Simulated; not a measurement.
# How long does CCSD(T) take for AlH3OCl?

AlH3OCl has 6 atoms, and is taken here with a charge of +1 and with spin multiplicity 1. A run at the CCSD(T)/def2-TZVPP level (157 basis functions) finished in 5.5 s, on 2 threads of an Arm Neoverse V2.

Neighbour distances: Al–Cl 2.03 Å, Al–O 1.86 Å, Al–H 1.55 Å, O–H 0.97 Å. Single points, computed with an electronic-structure code. Settings: def2-TZVPP (157 functions). Each run used 2 threads of an Arm Neoverse V2.
- PBE-D4: 1.1 s; energy −779.13188 hartree
- r²SCAN-D4: 2.4 s; energy −779.44687 hartree
- B3LYP-D4: 1.4 s; energy −779.58545 hartree
- PBE0-D4: 1.4 s; energy −779.19502 hartree, HOMO–LUMO gap 8.29 eV
- ωB97M-V: 4.9 s; energy −779.47604 hartree
- CCSD(T) (11 frozen orbitals): 5.5 s; energy −778.49175 hartree, correlation energy −0.54960 hartree

With matching settings and hardware, r²SCAN-D4 took about 2.1 times as long as PBE-D4, ωB97M-V about 4.2 times and CCSD(T) about 4.8 times.

The CCSD(T) run was launched with `dft run in.yaml --threads 2 --pin off --events-out ev --progress --plain --max-ram 4352MiB`.

Each time is the wall time of a single run on a shared host, where other jobs can slow it. The times of the program are those of a development build of December 2026. Unless noted, its times include a search for a lower state from other starts. Results belong to these settings; their convergence is not shown here.
